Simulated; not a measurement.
# Timings for Li3LaO3: PBE and r²SCAN

The system is a periodic cell of composition Li3LaO3. A run at the r²SCAN level (28 atoms, 4×4×2 k mesh) finished in 35 s, on 1 thread of an Intel Xeon 6975P-C (Granite Rapids). Every run below took under a minute.

Cell: 28 atoms, space group P-31c, edges of 6.073, 6.073 and 11.159 Å, angles of 90°, 90° and 120°, 12.73 Å³ per atom. Single points with forces, stress, populations and field gradients, computed with an electronic-structure code. Settings: a 4×4×2 k mesh; no spin polarisation. Hardware for each run: 1 thread of an Intel Xeon 6975P-C (Granite Rapids).

| Method | Basis | Gap (eV) | Pressure (GPa) | Largest force (eV/Å) | Wall time |
| --- | --- | --- | --- | --- | --- |
| PBE | PAW, 420 eV | 4.38 | 0.2 | 0.352 | 26 s |
| r²SCAN | PAW, 500 eV | 4.90 | −1.2 | 0.418 | 35 s |

No cost ratio is given, since the runs differ in settings.

The r²SCAN run was launched with `dft run input.yaml --threads 1 --pin off --max-ram 2560MiB --backend cpu --events-out ev --progress --plain --runs-dir out`.

Times are wall-clock times, each measured once on a shared host, where other jobs can slow it. The program was a development build of December 2026, and later builds may differ in speed. Gaps are read on the k mesh, which can miss the band edges. Results belong to these settings; their convergence is not shown here.
